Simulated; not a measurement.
RuO2 at 8 levels of theory: results, times and hardware

RuO2 has 3 atoms, and is taken here as neutral and with spin multiplicity 5, which need not be its ground state. A run at the RPA@PBE/def2-TZVP level (102 basis functions) finished in 1.4 s, on 4 threads of an Arm Neoverse V2, building on an earlier run. Every run below took under ten seconds.

Neighbour distances: Ru–O 1.72 Å. Single points, computed with an electronic-structure code. Settings: def2-TZVP (102 functions); unrestricted; no search from other starts; core potential; started from an earlier run. Each one ran with 4 threads of an Arm Neoverse V2.

Method     Energy (hartree)  Correlation energy (hartree)  Wall time  Notes
PBE-D4     −245.24778        –                             0.80 s
r²SCAN-D4  −245.33266        –                             1.9 s
HF         −243.80028        –                             0.80 s
HSE06-D4   −245.15679        –                             1.2 s
LC-ωPBE    −245.23661        –                             1.2 s
ωB97M-V    −245.18751        –                             3.5 s
MP2        −244.67952        −0.87924                      0.70 s     2 frozen orbitals
RPA@PBE    −245.09729        −1.39063                      1.4 s      2 frozen orbitals

No ratio to PBE-D4 is drawn for the higher levels, because of a start from an earlier run.

The RPA@PBE run was launched with:
    dft run in.yaml --threads 4 --pin off --events-out ev --progress --plain --max-ram 3916MiB

Times are wall-clock times, each measured once on a host shared with other jobs, which makes it rough. The program was a development build of December 2026, and later builds may differ in speed. The results hold for the settings shown, and need not be converged.
